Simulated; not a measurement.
# How long does r²SCAN take for BSi2NH6F2?

BSi2NH6F2 (SMILES BN([SiH3])[SiH](F)F) has 12 atoms, and is taken here as neutral and with spin multiplicity 1. A run at the r²SCAN-D4/def2-SVP level (122 basis functions) needed 1.4 s, on 2 threads of an Intel Xeon 6975P-C (Granite Rapids). Every run below took under ten seconds.

Neighbour distances include: Si–F 1.60 Å, Si–N 1.73 to 1.78 Å, B–N 1.41 Å, Si–H 1.43 to 1.47 Å. Single points, computed with an electronic-structure code. Each run used 2 threads of an Intel Xeon 6975P-C (Granite Rapids).
- r²SCAN-D4 (def2-SVP, 122 functions; no search from other starts): 1.4 s; energy −861.48025 hartree, HOMO–LUMO gap 6.81 eV
- HF (STO-3G, 44 functions): 0.22 s; energy −849.03109 hartree

No cost ratio is given, since the runs differ in settings.

The r²SCAN-D4/def2-SVP run was launched with `dft run input.yaml --threads 2 --pin off --max-ram 5220MiB --events-out events.jsonl --progress --plain --runs-dir runs`.

Each time is the wall time of a single run on a shared host, where other jobs can slow it. The times of the program are those of a development build of December 2026. Unless noted, its times include a search for a lower state from other starts. The results hold for the settings shown, and need not be converged.
